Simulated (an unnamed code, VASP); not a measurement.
# The cost of calculations on K8MgZn7F24

The system is a periodic cell of composition K8MgZn7F24. A run at the HSE06 level (40 atoms, 1×1×1 k mesh) finished in 7.5 min in VASP, on one NVIDIA H100 GPU and 1 MPI rank on an AMD EPYC 7R13 (Zen 3).

Cell: 40 atoms, edges of 8.091 Å, angles of 90°, 13.24 Å³ per atom. Single point with forces and stress, computed with VASP 6.6.1. Settings: plane waves to 520 eV with PAW (F, K_sv, Mg, Zn); a 1×1×1 k mesh; no spin polarisation. HSE06 (PRECFOCK = Fast) took 7.5 min on one NVIDIA H100 GPU and 1 MPI rank on an AMD EPYC 7R13 (Zen 3). Result: gap 6.44 eV, pressure 1.8 GPa, largest force 0.166 eV/Å.

The time of HSE06 includes a first step with PBE, which took 96 s.

Starting cell: 40 atoms, edges of 8.090 Å, angles of 90°, 13.24 Å³ per atom. Relaxation of the atoms and part of the cell, run with the unnamed code. Further output: populations. Settings: plane waves to 420 eV with PAW; a 1×1×1 shifted k mesh; no spin polarisation; symmetry off; PBEsol. Result: relaxed volume 13.24 Å³/atom, gap 5.04 eV.

Each step of the HSE06 run was launched with `mpirun -np 1 vasp_gam > vasp.out`.

Times are wall-clock times, each measured once on a shared host, where other jobs can slow it. Other jobs may have used the GPU too. Gaps are read on the k mesh, which can miss the band edges. The 1×1×1 mesh is coarse, and a denser one would cost more. Results belong to these settings; their convergence is not shown here.
